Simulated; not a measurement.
# The cost of calculations on C4H12B2O

C4H12B2O (SMILES BCOBC(C)C) has 19 atoms, and is taken here as neutral and with spin multiplicity 1. A run at the CCSD(T)/def2-SVP level (158 basis functions) finished in 46 s, on 4 threads of an Arm Neoverse V1. Every run below took under a minute.

Neighbour distances include: C–O 1.42 Å, B–O 1.35 Å, C–C 1.54 Å, B–C 1.56 to 1.58 Å. Single points, computed with an electronic-structure code. Hardware for each run: 4 threads of an Arm Neoverse V1.

| Method | Basis | Energy (hartree) | Correlation energy (hartree) | Wall time | Notes |
| --- | --- | --- | --- | --- | --- |
| MP2 | def2-TZVPP (385 functions) | −283.94930 | −1.13384 | 10 s | 7 frozen orbitals |
| CCSD(T) | def2-SVP (158 functions) | −283.53826 | −1.03704 | 46 s | 7 frozen orbitals |

No ratio is drawn from the two times, since the runs differ in settings.

Another geometry was used too. Neighbour distances include: C–O 1.44 Å, B–O 1.31 Å, C–C 1.52 to 1.53 Å, B–C 1.61 Å. Single point, run with an electronic-structure code. Settings: def2-SVP (158 functions); no search from other starts. r²SCAN-D4 took 2.1 s on 4 threads of an Arm Neoverse V1. Result: energy −284.18635 hartree.

The CCSD(T)/def2-SVP run was launched with `dft run input.yaml --threads 4 --pin off --max-ram 7830MiB --events-out events.jsonl --progress --plain --runs-dir runs`.

Each time is the wall time of a single run on a shared host, where other jobs can slow it. The program was a development build of December 2026, and later builds may differ in speed. Unless noted, its times include a search for a lower state from other starts. Results belong to these settings; their convergence is not shown here.
